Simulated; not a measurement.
# How long does CCSD(T) take for C5H12N?

C5H12N has 18 atoms, and is taken here with a charge of +1 and with spin multiplicity 1. A run at the CCSD(T)/def2-SVP level (144 basis functions) needed 10 s, on 4 threads of an Intel Xeon 6975P-C (Granite Rapids), building on an earlier run.

Neighbour distances: C–N 1.46 Å, C–C 1.49 to 1.55 Å, N–H 1.02 Å, C–H 1.09 to 1.11 Å. Single points, computed with an electronic-structure code. Settings: no search from other starts. Each run used 4 threads of an Intel Xeon 6975P-C (Granite Rapids).

| Method | Basis | Energy (hartree) | Correlation energy (hartree) | HOMO–LUMO gap (eV) | Wall time | Notes |
| --- | --- | --- | --- | --- | --- | --- |
| PBE-D4 | def2-TZVP (258 functions) | −251.91392 | – | 0.23 | 1.9 s | started from an earlier run |
| PBE0-D4 | def2-TZVP (258 functions) | −251.94400 | – | 1.77 | 2.6 s |  |
| CCSD(T) | def2-SVP (144 functions) | −251.23161 | −0.96219 | – | 10 s | 6 frozen orbitals; started from an earlier run |

No ratio to PBE-D4/def2-TZVP is drawn for PBE0-D4/def2-TZVP or CCSD(T)/def2-SVP, since the runs differ in settings.

The starting geometry is the same as above. Geometry optimisation, run with an electronic-structure code. Settings: def2-SVP (144 functions); no search from other starts. r²SCAN-D4 took 15 s on 4 threads of an Intel Xeon 6975P-C (Granite Rapids). Result: energy −251.94450 hartree, HOMO–LUMO gap 8.40 eV.

The CCSD(T)/def2-SVP run was launched with `dft run in.yaml --threads 4 --pin off --events-out ev --progress --plain --max-ram 8704MiB`.

Each time is the wall time of a single run on a host shared with other jobs, which makes it rough. The program was a development build of December 2026, and later builds may differ in speed. Results belong to these settings; their convergence is not shown here.
